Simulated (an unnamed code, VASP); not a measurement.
# How long does HSE06 take for B17O27?

The system is a supercell of composition B17O27 with a charge of −1 per cell. A run at the HSE06 level (44 atoms, 1×1×1 shifted k mesh) needed 15 s in the unnamed code, on 8 threads of an Intel Xeon Platinum 8488C (Sapphire Rapids), building on an earlier run.

Cell: 44 atoms, edges of 7.531, 7.531 and 8.366 Å, angles of 90°, 90° and 120°, 9.34 Å³ per atom. Single points with forces, computed with the unnamed code. Settings: a 1×1×1 shifted k mesh; no spin polarisation. Hardware for each run: 8 threads of an Intel Xeon Platinum 8488C (Sapphire Rapids).

| Method | Basis | Gap (eV) | Largest force (eV/Å) | Wall time | Notes |
| --- | --- | --- | --- | --- | --- |
| PBEsol | PAW (an earlier set), 550 eV | 4.43 | 0.017 | 2.7 s |  |
| r²SCAN | PAW (an earlier set), 500 eV | 5.18 | 0.283 | 3.3 s |  |
| HSE06 | PAW (an earlier set), 420 eV | 6.91 | 0.618 | 15 s | started from an earlier run; also populations and analysis of states |

No ratio to PBEsol is drawn for r²SCAN or HSE06, since the runs differ in settings.

The cell is the same as above. Single point with forces and stress, run with VASP 6.6.1. Settings: plane waves to 520 eV with PAW (B, O); a 1×1×1 shifted k mesh; no spin polarisation; symmetry off; HSE06 (PRECFOCK = Fast) on one NVIDIA H100 GPU and 1 MPI rank on an AMD EPYC 7R13 (Zen 3). Result: largest force 0.377 eV/Å.

The HSE06 (unnamed code) run was launched with `dft run input.yaml --threads 8 --pin off --max-ram 18841MiB --backend cpu --events-out ev --progress --plain --runs-dir out`.

Times are wall-clock times, each measured once on a host shared with other jobs, which makes it rough. The unnamed code was a development build of December 2026, and later builds may differ in speed. Gaps lie between the cell's highest filled and lowest empty level on the k mesh. The 1×1×1 mesh is coarse, and a denser one would cost more. The results hold for the settings shown, and need not be converged.
